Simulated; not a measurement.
What PBE and CCSD(T) cost for Si2H4O2F

Si2H4O2F (SMILES O[SiH](F)O[SiH2]) has 9 atoms, and is taken here as neutral and with spin multiplicity 2. A run at the CCSD(T)/def2-TZVPP level (233 basis functions) needed 11 s, on one NVIDIA H100 GPU and 2 threads of an AMD EPYC 7R13 (Zen 3). Every run below took under five minutes.

Neighbour distances: Si–F 1.59 Å, Si–O 1.62 to 1.64 Å, Si–H 1.47 to 1.49 Å, O–H 0.96 Å. Single points, computed with an electronic-structure code. Settings: unrestricted.

Method     Basis                       Energy (hartree)  Correlation energy (hartree)  Dipole (D)  Wall time  Hardware                                            Notes
PBE-D4     def2-TZVPP (233 functions)  −831.42477        –                             1.25        5.0 s      2 threads, AMD EPYC 7R13 (Zen 3)                    also forces
r²SCAN-D4  def2-TZVPP (233 functions)  −831.82067        –                             1.30        9.5 s      2 threads, AMD EPYC 7R13 (Zen 3)                    also forces
B3LYP-D4   def2-TZVPP (233 functions)  −832.03770        –                             1.32        9.5 s      2 threads, AMD EPYC 7R13 (Zen 3)                    also forces
PBE0-D4    def2-TZVPP (233 functions)  −831.48358        –                             –           7.5 s      2 threads, AMD EPYC 7R13 (Zen 3)
ωB97M-V    def2-TZVPP (233 functions)  −831.87075        –                             1.37        20 s       2 threads, AMD EPYC 7R13 (Zen 3)                    also forces
B2PLYP     def2-TZVPP (233 functions)  −831.59834        –                             –           11 s       2 threads, AMD EPYC 7R13 (Zen 3)                    13 frozen orbitals
MP2        def2-QZVPP (431 functions)  −830.74248        −1.01788                      –           9.0 s      1 × NVIDIA H100 + 2 threads, AMD EPYC 7R13 (Zen 3)  13 frozen orbitals
CCSD(T)    def2-TZVPP (233 functions)  −830.68868        −0.99593                      –           11 s       1 × NVIDIA H100 + 2 threads, AMD EPYC 7R13 (Zen 3)  13 frozen orbitals

No ratio to PBE-D4/def2-TZVPP is drawn for the higher levels, because of different hardware or settings or searches for a lower state.

Neighbour distances at the start: Si–F 1.63 Å, Si–O 1.65 to 1.68 Å, Si–H 1.48 to 1.51 Å, O–H 0.97 Å. Geometry optimisation, computed with an electronic-structure code. Settings: def2-TZVP (191 functions); unrestricted. PBE0-D4 took 84 s on one NVIDIA H100 GPU and 2 threads of an AMD EPYC 7R13 (Zen 3). Result: energy −831.48128 hartree, dipole 1.34 D.

The CCSD(T)/def2-TZVPP run was launched with:
    dft run in.yaml --threads 2 --pin off --events-out ev --progress --plain --max-ram 32768MiB --backend cuda --devices 0, --max-vram 18GiB

Each time is the wall time of a single run on a shared host, where other jobs can slow it. Other jobs may have used the GPU too. The program was a development build of December 2026, and later builds may differ in speed. Unless noted, its times include a search for a lower state from other starts. Results belong to these settings; their convergence is not shown here.
